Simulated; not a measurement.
# What PBEsol and HSE06 cost for Ba8Zr5Sn3O24

The system is a periodic cell of composition Ba8Zr5Sn3O24. A run at the HSE06 level (40 atoms, 1×1×1 shifted k mesh) took 1.8 min, on 7 threads of an Arm Neoverse V2. Every run below took under five minutes.

Cell: 40 atoms, edges of 8.316 Å, angles of 90°, 14.38 Å³ per atom. Single point with forces, populations and analysis of states, run with an electronic-structure code. Settings: plane waves to 420 eV with PAW; a 1×1×1 shifted k mesh; no spin polarisation; symmetry off. HSE06 took 1.8 min on 7 threads of an Arm Neoverse V2. Result: gap 5.73 eV, largest force 0.187 eV/Å.

Starting cell: 40 atoms, space group P1, edges of 8.317 Å, angles of 90°, 14.38 Å³ per atom. Relaxation of the atoms and part of the cell, computed with an electronic-structure code. Further output: populations. Settings: plane waves to 420 eV with PAW; a 1×1×1 shifted k mesh; no spin polarisation; symmetry off. PBEsol took 32 s on 7 threads of an Arm Neoverse V2. Result: relaxed volume 14.38 Å³/atom, gap 3.99 eV.

The HSE06 run was launched with `dft run in.yaml --threads 7 --pin off --max-ram 13300MiB --runs-dir r --events-out ev --progress --plain`.

Each time is the wall time of a single run on a host shared with other jobs, which makes it rough. The program was a development build of December 2026, and later builds may differ in speed. Gaps are read on the k mesh, which can miss the band edges. The 1×1×1 mesh is coarse, and a denser one would cost more. The results hold for the settings shown, and need not be converged.
